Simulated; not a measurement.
# What PBE and HSE06 cost for GaC30

The system is a supercell of composition GaC30 with a charge of +2 per cell. A run at the HSE06 level (31 atoms, 1×1×1 shifted k mesh) took 11 s, on 8 threads of an Intel Xeon 6975P-C (Granite Rapids), building on an earlier run. Every run below took under a minute.

Cell: 31 atoms, edges of 6.186 Å, angles of 109.5°, 5.88 Å³ per atom. Single points with forces, run with an electronic-structure code. Settings: a 1×1×1 shifted k mesh; spin-polarised; total moment held. Hardware for each run: 8 threads of an Intel Xeon 6975P-C (Granite Rapids).
- LDA (plane waves to 420 eV with PAW (an earlier set)): 1.3 s; gap 0.17 eV, largest force 0.110 eV/Å, net moment 1.00 μB
- PBE (plane waves to 550 eV with PAW (an earlier set)): 1.6 s; gap 0.22 eV, largest force 0.015 eV/Å, net moment 1.00 μB
- r²SCAN (plane waves to 500 eV with PAW (an earlier set)): 2.5 s; gap 0.37 eV, largest force 0.124 eV/Å, net moment 1.00 μB
- HSE06 (plane waves to 420 eV with PAW (an earlier set); started from an earlier run; also populations, field gradients and analysis of states): 11 s; largest force 0.288 eV/Å

No ratio to PBE is drawn for r²SCAN or HSE06, since the runs differ in settings. At one k point in this cell, the results of HSE06 may be off.

The HSE06 run was launched with `dft run input.yaml --threads 8 --pin off --max-ram 18841MiB --backend cpu --events-out ev --progress --plain --runs-dir out`.

Each time is the wall time of a single run on a host shared with other jobs, which makes it rough. The times of the program are those of a development build of December 2026. With spin, its times can include a search for a lower state. Gaps lie between the cell's highest filled and lowest empty level on the k mesh. The 1×1×1 mesh is coarse, and a denser one would cost more. Results belong to these settings; their convergence is not shown here.
